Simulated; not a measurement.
# Timings for C3H9PSi2: HF and r²SCAN

C3H9PSi2 (SMILES [SiH3]C#CC[SiH2]P) has 15 atoms, and is taken here as neutral and with spin multiplicity 1. A run at the r²SCAN-D4/def2-SVP level (141 basis functions) needed 1.8 s, on 4 threads of an Arm Neoverse V1. Every run below took under ten seconds.

Neighbour distances include: Si–P 2.24 Å, Si–C 1.84 to 1.92 Å, C–C 1.21 to 1.44 Å, P–H 1.38 Å. Single points, computed with an electronic-structure code. Hardware for each run: 4 threads of an Arm Neoverse V1.

| Method | Basis | Energy (hartree) | Wall time | Notes |
| --- | --- | --- | --- | --- |
| r²SCAN-D4 | def2-SVP (141 functions) | −1039.48435 | 1.8 s | no search from other starts |
| HF | STO-3G (51 functions) | −1025.54041 | 0.20 s |  |

No ratio is drawn from the two times, since the runs differ in settings.

The r²SCAN-D4/def2-SVP run was launched with `dft run input.yaml --threads 4 --pin off --max-ram 7830MiB --events-out events.jsonl --progress --plain --runs-dir runs`.

Each time is the wall time of a single run on a shared host, where other jobs can slow it. The program was a development build of December 2026, and later builds may differ in speed. Unless noted, its times include a search for a lower state from other starts. The results hold for the settings shown, and need not be converged.
